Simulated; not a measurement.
# PaAgO3 at 4 levels of theory: results, times and hardware

The system is a crystal of composition PaAgO3. A run at the PBE0 level (5 atoms, 4×4×4 k mesh) needed 8.9 s, on 8 threads of an Arm Neoverse V2. Every run below took under ten seconds.

Cell: 5 atoms, space group Pm-3m, edges of 4.342 Å, angles of 90°, 16.38 Å³ per atom. Single points with forces and stress, run with an electronic-structure code. Settings: no spin polarisation.

| Method | Basis | k mesh | Gap (eV) | Pressure (GPa) | Wall time | Hardware | Notes |
| --- | --- | --- | --- | --- | --- | --- | --- |
| PBE | PAW, 420 eV | 6×6×6 | 0.90 | 0.0 | 0.73 s | 8 threads, Arm Neoverse V1 |  |
| RPBE | PAW, 420 eV | 6×6×6 | 1.06 | 3.2 | 0.84 s | 8 threads, Arm Neoverse V1 |  |
| r²SCAN-D4 | PAW, 500 eV | 6×6×6 | 1.38 | −3.7 | 3.6 s | 8 threads, Arm Neoverse V1 |  |
| PBE0 | PAW, 420 eV | 4×4×4 | 3.18 | −3.5 | 8.9 s | 8 threads, Arm Neoverse V2 | also DOS, populations and fields on a grid |

No ratio to PBE is drawn for r²SCAN-D4 or PBE0, since the runs differ in hardware or settings.

The PBE0 run was launched with `dft run input.yaml --threads 8 --pin off --max-ram 12288MiB --backend cpu --events-out ev --progress --plain --runs-dir out`.

Each time is the wall time of a single run on a host shared with other jobs, which makes it rough. The program was a development build of December 2026, and later builds may differ in speed. Gaps are read on the k mesh, which can miss the band edges. The results hold for the settings shown, and need not be converged.
